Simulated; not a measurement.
# CH5AlGaN: results and run times by method

CH5AlGaN has 9 atoms, and is taken here as neutral and with spin multiplicity 1. A run at the CCSD(T)/def2-SVP level (103 basis functions) needed 13 s, on 2 threads of an Intel Xeon at 2.5 GHz (Skylake/Cascade Lake). Every run below took under a minute.

Neighbour distances include: Ga–N 2.04 Å, Al–N 2.04 Å, Al–C 1.97 Å, C–N 1.52 Å. Single points, computed with an electronic-structure code. Each one ran with 2 threads of an Intel Xeon at 2.5 GHz (Skylake/Cascade Lake).

| Method | Basis | Energy (hartree) | Correlation energy (hartree) | HOMO–LUMO gap (eV) | Dipole (D) | Wall time | Notes |
| --- | --- | --- | --- | --- | --- | --- | --- |
| PBE0 | def2-TZVPD (216 functions) | −2262.70682 | – | 4.64 | 1.81 | 17 s | also forces |
| MP2 | def2-TZVPP (222 functions) | −2261.10919 | −0.68124 | – | – | 12 s | 16 frozen orbitals |
| CCSD(T) | def2-SVP (103 functions) | −2260.62034 | −0.63336 | – | – | 13 s | 16 frozen orbitals |

No ratio to PBE0/def2-TZVPD is drawn for MP2/def2-TZVPP or CCSD(T)/def2-SVP, since the runs differ in settings.

Another geometry was used too. Neighbour distances include: Ga–N 2.03 Å, Al–N 1.95 Å, Al–C 1.99 Å, C–N 1.56 Å. Single point, computed with an electronic-structure code. Settings: def2-SVP (103 functions); no search from other starts. r²SCAN-D4 took 3.3 s on 2 threads of an Intel Xeon at 2.5 GHz (Skylake/Cascade Lake). Result: energy −2262.64934 hartree, HOMO–LUMO gap 3.21 eV.

The CCSD(T)/def2-SVP run was launched with `dft run input.yaml --threads 2 --pin off --max-ram 4350MiB --events-out events.jsonl --progress --plain --runs-dir runs`.

Times are wall-clock times, each measured once on a host shared with other jobs, which makes it rough. The times of the program are those of a development build of December 2026. Unless noted, its times include a search for a lower state from other starts. The results hold for the settings shown, and need not be converged.
